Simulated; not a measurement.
# Timings for NbOCl3: PBE, PBE0 and more

NbOCl3 has 5 atoms, and is taken here with a charge of +1 and with spin multiplicity 2. A run at the PBE0-D4/def2-TZVP level (182 basis functions) needed 15 s, on 4 threads of an Arm Neoverse V2, building on an earlier run.

Neighbour distances: Nb–Cl 2.29 Å, Nb–O 1.70 Å. Single points, computed with an electronic-structure code. Settings: def2-TZVP (182 functions); unrestricted; no search from other starts; core potential; started from an earlier run. Each run used 4 threads of an Arm Neoverse V2.

| Method | Energy (hartree) | Wall time |
| --- | --- | --- |
| PBE-D4 | −1512.15480 | 9.0 s |
| r²SCAN-D4 | −1512.65637 | 26 s |
| PBE0-D4 | −1512.18224 | 15 s |

No ratio to PBE-D4 is drawn for r²SCAN-D4 or PBE0-D4, because of a start from an earlier run.

The PBE0-D4 run was launched with `dft run in.yaml --threads 4 --pin off --events-out ev --progress --plain --max-ram 3916MiB`.

Each time is the wall time of a single run on a shared host, where other jobs can slow it. The times of the program are those of a development build of December 2026. The results hold for the settings shown, and need not be converged.
